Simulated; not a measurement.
The cost of calculations on C5H10Si

C5H10Si (SMILES C=C([SiH3])C=CC) has 16 atoms, and is taken here as neutral and with spin multiplicity 1. A run at the CCSD(T)/def2-SVP level (138 basis functions) finished in 11 s, on 2 threads of an Intel Xeon 6975P-C (Granite Rapids).

Neighbour distances: Si–C 1.89 Å, C–C 1.35 to 1.50 Å, Si–H 1.49 Å, C–H 1.09 to 1.10 Å. Single points, run with an electronic-structure code. Each run used 2 threads of an Intel Xeon 6975P-C (Granite Rapids).

Method   Basis                       Energy (hartree)  Correlation energy (hartree)  Wall time  Notes
MP2      def2-TZVPP (337 functions)  −485.08778        −0.95030                      9.0 s      10 frozen orbitals
CCSD(T)  def2-SVP (138 functions)    −484.70854        −0.88580                      11 s       10 frozen orbitals

No ratio is drawn from the two times, since the runs differ in settings.

Another geometry was used too. Neighbour distances: Si–C 1.89 Å, C–C 1.33 to 1.49 Å, Si–H 1.46 to 1.47 Å, C–H 1.08 to 1.09 Å. Single point, run with an electronic-structure code. Settings: def2-SVP (138 functions); no search from other starts. r²SCAN-D4 took 1.5 s on 2 threads of an Intel Xeon 6975P-C (Granite Rapids). Result: energy −485.60293 hartree, HOMO–LUMO gap 4.59 eV.

The CCSD(T)/def2-SVP run was launched with:
    dft run input.yaml --threads 2 --pin off --max-ram 5220MiB --events-out events.jsonl --progress --plain --runs-dir runs

Each time is the wall time of a single run on a shared host, where other jobs can slow it. The program was a development build of December 2026, and later builds may differ in speed. Unless noted, its times include a search for a lower state from other starts. The results hold for the settings shown, and need not be converged.
